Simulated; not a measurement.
Timings for Ga32N31O: PBEsol and HSE06

The system is a supercell of composition Ga32N31O with a charge of −1 per cell. A run at the HSE06 level (64 atoms, 1×1×1 shifted k mesh) finished in 15 s, on one NVIDIA GB200 GPU and 8 threads of an Arm Neoverse V2.

Cell: 64 atoms, edges of 8.996 Å, angles of 90°, 11.38 Å³ per atom. Single point with forces, populations and analysis of states, computed with an electronic-structure code. Settings: plane waves to 420 eV with PAW; a 1×1×1 shifted k mesh; no spin polarisation; symmetry off. HSE06 took 15 s on one NVIDIA GB200 GPU and 8 threads of an Arm Neoverse V2. Result: gap 1.21 eV, largest force 0.064 eV/Å.

At one k point in this cell, the results of HSE06 may be off.

Starting cell: 64 atoms, edges of 8.996 Å, angles of 90°, 11.38 Å³ per atom. Its atoms' positions may differ from those above. Relaxation of the atoms, computed with an electronic-structure code. Further output: populations. Settings: plane waves to 420 eV with PAW; a 1×1×1 shifted k mesh; no spin polarisation; symmetry off. PBEsol took 5.3 s on one NVIDIA GB200 GPU and 8 threads of an Arm Neoverse V2. Result: gap 0.92 eV.

The HSE06 run was launched with:
    dft run in.yaml --threads 8 --pin off --max-ram 118750MiB --runs-dir r --events-out ev --progress --plain --backend cuda --devices 0, --max-vram 170GiB

Each time is the wall time of a single run on a shared host, where other jobs can slow it. Other jobs may have used the GPU too. The times of the program are those of a development build of December 2026. Gaps lie between the cell's highest filled and lowest empty level on the k mesh. The 1×1×1 mesh is coarse, and a denser one would cost more. The results hold for the settings shown, and need not be converged.
